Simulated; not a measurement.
CH6AlBr: results and run times by method

CH6AlBr has 9 atoms, and is taken here as neutral and with spin multiplicity 1. A run at the CCSD(T)/def2-TZVPP level (205 basis functions) took 15 s, on 4 threads of an Intel Xeon 6975P-C (Granite Rapids).

Neighbour distances: Al–Br 2.27 Å, Al–H 1.58 Å, C–H 1.09 to 1.10 Å. No bond of normal length joins AlH2Br and CH4, which come within 2.37 Å. The geometry need not be a minimum. Single points, run with an electronic-structure code. Each one ran with 4 threads of an Intel Xeon 6975P-C (Granite Rapids).

Method     Basis                       Energy (hartree)  Correlation energy (hartree)  HOMO–LUMO gap (eV)  Wall time  Notes
LDA        def2-TZVPP (205 functions)  −2853.32815       –                             –                   0.55 s
PBE-D4     def2-TZVPP (205 functions)  −2857.78217       –                             –                   0.80 s
B97M-V     def2-TZVPP (205 functions)  −2857.86069       –                             –                   3.0 s
r²SCAN-D4  def2-TZVPP (205 functions)  −2858.30445       –                             –                   1.4 s
HF         STO-3G (38 functions)       −2824.62053       –                             –                   0.10 s
B3LYP-D4   def2-TZVPP (205 functions)  −2858.44493       –                             –                   1.0 s
PBE0-D4    def2-TZVPP (205 functions)  −2857.90930       –                             7.12                1.1 s
ωB97M-V    def2-TZVPP (205 functions)  −2858.17297       –                             –                   2.5 s
B2PLYP     def2-TZVPP (205 functions)  −2857.82932       –                             –                   1.9 s      15 frozen orbitals
MP2        def2-QZVPP (396 functions)  −2856.73253       −0.89737                      –                   8.0 s      15 frozen orbitals
RPA@PBE    def2-TZVPP (205 functions)  −2856.68541       −0.94926                      –                   1.6 s      15 frozen orbitals
CCSD(T)    def2-TZVPP (205 functions)  −2856.39544       −0.61916                      –                   15 s       15 frozen orbitals

On like hardware and at like settings, B2PLYP/def2-TZVPP took about 0.65 times as long as B97M-V/def2-TZVPP, RPA@PBE/def2-TZVPP about 0.55 times and CCSD(T)/def2-TZVPP about 4.8 times. A ratio under one can come from fewer iterations or a quieter host. No ratio to B97M-V/def2-TZVPP is drawn for MP2/def2-QZVPP, since the runs differ in settings.

The CCSD(T)/def2-TZVPP run was launched with:
    dft run in.yaml --threads 4 --pin off --events-out ev --progress --plain --max-ram 9574MiB

Times are wall-clock times, each measured once on a shared host, where other jobs can slow it. The program was a development build of December 2026, and later builds may differ in speed. Unless noted, its times include a search for a lower state from other starts. The results hold for the settings shown, and need not be converged.
